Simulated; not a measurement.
# Timings for C30H26S6: PBE and PBE0

C30H26S6 (SMILES Cc1csc(-c2sc(-c3sc(-c4sc(-c5sc(-c6sccc6C)cc5C)cc4C)cc3C)cc2C)c1) has 62 atoms, and is taken here as neutral and with spin multiplicity 3, which need not be its ground state. A run at the PBE0-D4/def2-SVP level (658 basis functions) took 22 s, on one NVIDIA H100 GPU and 2 threads of an AMD EPYC 7R13 (Zen 3). Every run below took under a minute.

Neighbour distances: C–S 1.72 to 1.75 Å, C–C 1.38 to 1.50 Å, C–H 1.09 to 1.10 Å. Single points, computed with an electronic-structure code. Settings: def2-SVP (658 functions); unrestricted; no search from other starts; density fitting. Each one ran with one NVIDIA H100 GPU and 2 threads of an AMD EPYC 7R13 (Zen 3).

| Method | Energy (hartree) | Wall time | Notes |
| --- | --- | --- | --- |
| PBE-D4 | −3544.00215 | 11 s | started from an earlier run |
| PBE0-D4 | −3544.28600 | 22 s |  |

No ratio is drawn from the two times, since the runs differ in settings.

The PBE0-D4 run was launched with `dft run in.yaml --threads 2 --pin off --events-out ev --progress --plain --max-ram 32768MiB --backend cuda --devices 0, --max-vram 18GiB`.

Each time is the wall time of a single run on a shared host, where other jobs can slow it. Other jobs may have used the GPU too. The program was a development build of December 2026, and later builds may differ in speed. The results hold for the settings shown, and need not be converged.
